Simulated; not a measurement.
# The cost of calculations on C16H11NS

C16H11NS (SMILES c1ccc2c(c1)sc1c(-n3cccc3)cccc12) has 29 atoms, and is taken here as neutral and with spin multiplicity 1. A run at the r²SCAN-D4/def2-SVP level (311 basis functions) finished in 5.4 s, on 8 threads of an Intel Xeon Platinum 8259CL (Cascade Lake). Every run below took under ten seconds.

Neighbour distances: C–S 1.75 Å, C–N 1.37 to 1.40 Å, C–C 1.36 to 1.44 Å, C–H 1.07 to 1.08 Å. Single points, run with an electronic-structure code. Each run used 8 threads of an Intel Xeon Platinum 8259CL (Cascade Lake).

| Method | Basis | Energy (hartree) | HOMO–LUMO gap (eV) | Wall time | Notes |
| --- | --- | --- | --- | --- | --- |
| r²SCAN-D4 | def2-SVP (311 functions) | −1068.27957 | 3.44 | 5.4 s | no search from other starts |
| HF | STO-3G (105 functions) | −1051.79754 | – | 1.4 s |  |

No cost ratio is given, since the runs differ in settings.

The r²SCAN-D4/def2-SVP run was launched with `dft run input.yaml --threads 8 --pin off --max-ram 20880MiB --events-out events.jsonl --progress --plain --runs-dir runs`.

Each time is the wall time of a single run on a host shared with other jobs, which makes it rough. The times of the program are those of a development build of December 2026. Unless noted, its times include a search for a lower state from other starts. Results belong to these settings; their convergence is not shown here.
